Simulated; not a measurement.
C2HNaS at 2 levels of theory: results, times and hardware

C2HNaS has 5 atoms, and is taken here as neutral and with spin multiplicity 1. A run at the r²SCAN-D4/def2-SVP level (66 basis functions) finished in 1.9 s, on 1 thread of an Arm Neoverse V1. Every run below took under ten seconds.

Neighbour distances include: Na–S 2.50 Å, C–S 1.68 Å, Na–C 2.96 Å, C–C 1.21 Å. Single points, computed with an electronic-structure code. Each one ran with 1 thread of an Arm Neoverse V1.

Method     Basis                    Energy (hartree)  Wall time  Notes
r²SCAN-D4  def2-SVP (66 functions)  −636.92171        1.9 s      no search from other starts
HF         STO-3G (29 functions)    −628.34787        0.14 s

No cost ratio is given, since the runs differ in settings.

The r²SCAN-D4/def2-SVP run was launched with:
    dft run input.yaml --threads 1 --pin off --max-ram 2610MiB --events-out events.jsonl --progress --plain --runs-dir runs

Times are wall-clock times, each measured once on a host shared with other jobs, which makes it rough. The program was a development build of December 2026, and later builds may differ in speed. Unless noted, its times include a search for a lower state from other starts. The results hold for the settings shown, and need not be converged.
